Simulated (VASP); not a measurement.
# Timings for Si: PBE, HSE06 and more

The system is a crystal of composition Si. A run at the HSE06 level (4 atoms, 5×4×5 k mesh) finished in 5.9 min in VASP, with 4 MPI ranks on an Intel Xeon 6975P-C (Granite Rapids).

Cell: 4 atoms, space group Fd-3m, edges of 3.870, 5.473 and 3.866 Å, angles of 90°, 20.47 Å³ per atom. Single points with forces, stress and bands on a path, computed with VASP 6.6.1. Settings: plane waves to 520 eV with PAW (Si); no spin polarisation. Each one ran with 4 MPI ranks on an Intel Xeon 6975P-C (Granite Rapids).

| Method | k mesh | Gap (eV) | Pressure (GPa) | Largest force (eV/Å) | Wall time | Notes |
| --- | --- | --- | --- | --- | --- | --- |
| PBE | 6×5×6 | 0.61 | −0.1 | 0.010 | 14 s |  |
| HSE06 | 5×4×5 | 1.19 | −1.9 | 0.011 | 5.9 min | PRECFOCK = Fast |
| PBE0 | 5×4×5 | 1.80 | −2.1 | 0.011 | 5.4 min | PRECFOCK = Fast |

No ratio to PBE is drawn for HSE06 or PBE0, since the runs differ in settings. The times of HSE06 and PBE0 include a first step with PBE, which took 4.8 s and 6.0 s.

Each step of the HSE06 run was launched with `mpirun -np 4 vasp_std > vasp.out`.

Each time is the wall time of a single run on a host shared with other jobs, which makes it rough. Gaps are read on the k mesh, which can miss the band edges. Results belong to these settings; their convergence is not shown here.
